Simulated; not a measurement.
What PBE and CCSD(T) cost for C2H3ClF

C2H3ClF has 7 atoms, and is taken here with a charge of +1 and with spin multiplicity 1. A run at the CCSD(T)/def2-TZVPP level (177 basis functions) needed 70 s, on 2 threads of an Arm Neoverse V1. Every run below took under five minutes.

Neighbour distances: C–Cl 1.59 to 2.17 Å, C–F 1.30 Å, Cl–H 1.41 Å, C–H 1.09 Å. Single points, run with an electronic-structure code. Settings: def2-TZVPP (177 functions). Hardware for each run: 2 threads of an Arm Neoverse V1.

Method     Energy (hartree)  Correlation energy (hartree)  HOMO–LUMO gap (eV)  Wall time  Notes
PBE-D4     −637.14498        –                             –                   2.4 s
r²SCAN-D4  −637.39519        –                             –                   4.5 s
B3LYP-D4   −637.53077        –                             –                   2.9 s
PBE0-D4    −637.16369        –                             3.71                2.9 s
ωB97M-V    −637.41099        –                             –                   9.0 s
CCSD(T)    −636.69363        −0.84444                      –                   70 s       8 frozen orbitals

On like hardware and at like settings, r²SCAN-D4 took about 1.9 times as long as PBE-D4, ωB97M-V about 3.7 times and CCSD(T) about 29 times.

The CCSD(T) run was launched with:
    dft run in.yaml --threads 2 --pin off --events-out ev --progress --plain --max-ram 4352MiB

Times are wall-clock times, each measured once on a shared host, where other jobs can slow it. The program was a development build of December 2026, and later builds may differ in speed. Unless noted, its times include a search for a lower state from other starts. Results belong to these settings; their convergence is not shown here.
